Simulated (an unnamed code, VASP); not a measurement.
# The cost of calculations on CsGeI3

The system is a crystal of composition CsGeI3. A relaxation of cell and atoms at the r²SCAN+rVV10 level (10 atoms, 4×4×4 k mesh) finished in 5.3 min in the unnamed code, on 4 threads of an Arm Neoverse V2.

Starting cell: 10 atoms, space group R-3, edges of 9.204 Å, angles of 52°, 44.74 Å³ per atom. Relaxation of cell and atoms, computed with the unnamed code. Settings: plane waves to 500 eV with PAW; a 4×4×4 k mesh; no spin polarisation. r²SCAN+rVV10 took 5.3 min on 4 threads of an Arm Neoverse V2. Result: relaxed volume 46.04 Å³/atom, gap 2.61 eV.

The cell is the same as at the start above. Single point with forces and stress, computed with VASP 6.6.1. Settings: plane waves to 500 eV with PAW (Cs_sv, Ge_d, I); a 4×4×4 k mesh; no spin polarisation; PBEsol. Result: gap 2.33 eV, pressure 0.0 GPa, largest force 0.011 eV/Å.

The r²SCAN+rVV10 run was launched with `dft run input.yaml --threads 4 --pin off --max-ram 4608MiB --backend cpu --events-out ev --progress --plain --runs-dir out`.

Times are wall-clock times, each measured once on a host shared with other jobs, which makes it rough. The times of the unnamed code are those of a development build of December 2026. Gaps are read on the k mesh, which can miss the band edges. Results belong to these settings; their convergence is not shown here.
